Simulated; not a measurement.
# Timings for Si2H3SCl3: PBE, CCSD(T) and more

Si2H3SCl3 (SMILES Cl[SiH2]S[SiH](Cl)Cl) has 9 atoms, and is taken here as neutral and with spin multiplicity 1. A run at the CCSD(T)/def2-TZVPP level (294 basis functions) took 12 s, on one NVIDIA H100 GPU and 2 threads of an AMD EPYC 7R13 (Zen 3).

Neighbour distances: Si–Cl 2.04 Å, Si–S 2.12 to 2.13 Å, Si–H 1.47 to 1.48 Å. Single points, computed with an electronic-structure code. Each one ran with one NVIDIA H100 GPU and 2 threads of an AMD EPYC 7R13 (Zen 3).

| Method | Basis | Energy (hartree) | Correlation energy (hartree) | HOMO–LUMO gap (eV) | Dipole (D) | Wall time | Notes |
| --- | --- | --- | --- | --- | --- | --- | --- |
| PBE-D4 | def2-TZVPP (294 functions) | −2358.84915 | – | 5.51 | 1.20 | 11 s | also forces |
| r²SCAN-D4 | def2-TZVPP (294 functions) | −2359.71105 | – | 6.14 | 1.27 | 11 s | also forces |
| B3LYP-D4 | def2-TZVPP (294 functions) | −2359.99274 | – | 7.18 | 1.33 | 12 s | also forces |
| PBE0-D4 | def2-TZVPP (294 functions) | −2359.05139 | – | 7.67 | – | 9.0 s |  |
| ωB97X-V | def2-TZVPP (294 functions) | −2359.51929 | – | 12.15 | – | 17 s |  |
| B2PLYP | def2-TZVPP (294 functions) | −2359.11440 | – | – | – | 11 s | 30 frozen orbitals |
| MP2 | def2-QZVPP (510 functions) | −2357.07828 | −1.07446 | – | – | 12 s | 30 frozen orbitals |
| CCSD(T) | def2-TZVPP (294 functions) | −2357.04125 | −1.10471 | – | – | 12 s | 30 frozen orbitals |

No ratio to PBE-D4/def2-TZVPP is drawn for the higher levels, because of different settings or a GPU on a shared host. A busy host probably lengthened these runs.

The CCSD(T)/def2-TZVPP run was launched with `dft run in.yaml --threads 2 --pin off --events-out ev --progress --plain --max-ram 32768MiB --backend cuda --devices 0, --max-vram 18GiB`.

Each time is the wall time of a single run on a host shared with other jobs, which makes it rough. Other jobs may have used the GPU too. The times of the program are those of a development build of December 2026. Unless noted, its times include a search for a lower state from other starts. Results belong to these settings; their convergence is not shown here.
